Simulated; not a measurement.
# Timings for Ge2SiNH5: HF and r²SCAN

Ge2SiNH5 (SMILES [SiH3][N]=[Ge]=[GeH2]) has 9 atoms, and is taken here as neutral and with spin multiplicity 1. A run at the r²SCAN-D4/def2-SVP level (121 basis functions) needed 1.5 s, on 2 threads of an Intel Xeon 6975P-C (Granite Rapids).

Neighbour distances include: Ge–Ge 2.58 Å, Ge–N 1.65 Å, Si–N 1.72 Å, Ge–H 1.61 Å. Single points, computed with an electronic-structure code. Hardware for each run: 2 threads of an Intel Xeon 6975P-C (Granite Rapids).

| Method | Basis | Energy (hartree) | HOMO–LUMO gap (eV) | Wall time | Notes |
| --- | --- | --- | --- | --- | --- |
| r²SCAN-D4 | def2-SVP (121 functions) | −4500.49821 | 2.83 | 1.5 s | no search from other starts |
| HF | STO-3G (55 functions) | −4445.68057 | – | 0.32 s |  |

No ratio is drawn from the two times, since the runs differ in settings.

The r²SCAN-D4/def2-SVP run was launched with `dft run input.yaml --threads 2 --pin off --max-ram 4350MiB --events-out events.jsonl --progress --plain --runs-dir runs`.

Times are wall-clock times, each measured once on a host shared with other jobs, which makes it rough. The times of the program are those of a development build of December 2026. Unless noted, its times include a search for a lower state from other starts. The results hold for the settings shown, and need not be converged.
